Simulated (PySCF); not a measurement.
# The cost of calculations on C8H15B

C8H15B (SMILES B1CCCC1C1CCC1) has 24 atoms, and is taken here as neutral and with spin multiplicity 1. An NMR calculation at the PBE0/pcSseg-1 level (228 basis functions) needed 41 s in PySCF, on 1 thread of an Arm Neoverse V1. Every run below took under five minutes.

Neighbour distances: C–C 1.51 to 1.55 Å, B–C 1.57 Å, C–H 1.10 to 1.12 Å, B–H 1.21 Å. NMR calculations, computed with PySCF 2.14.0 (with in-house routines). Settings: pcSseg-1 (228 functions); density fitting. Hardware for each run: 1 thread of an Arm Neoverse V1.

| Method | Mean C shielding (ppm) | Mean H shielding (ppm) | HOMO–LUMO gap (eV) | Wall time | Notes |
| --- | --- | --- | --- | --- | --- |
| KT2 | 145.9 | 29.07 | 4.74 | 63 s |  |
| PBE0 | 149.4 | 29.25 | 7.02 | 41 s | continuum solvent, cyclohexane |

No ratio is drawn from the two times, since the runs differ in settings.

Times are wall-clock times, each measured once on a host shared with other jobs, which makes it rough. Results belong to these settings; their convergence is not shown here.
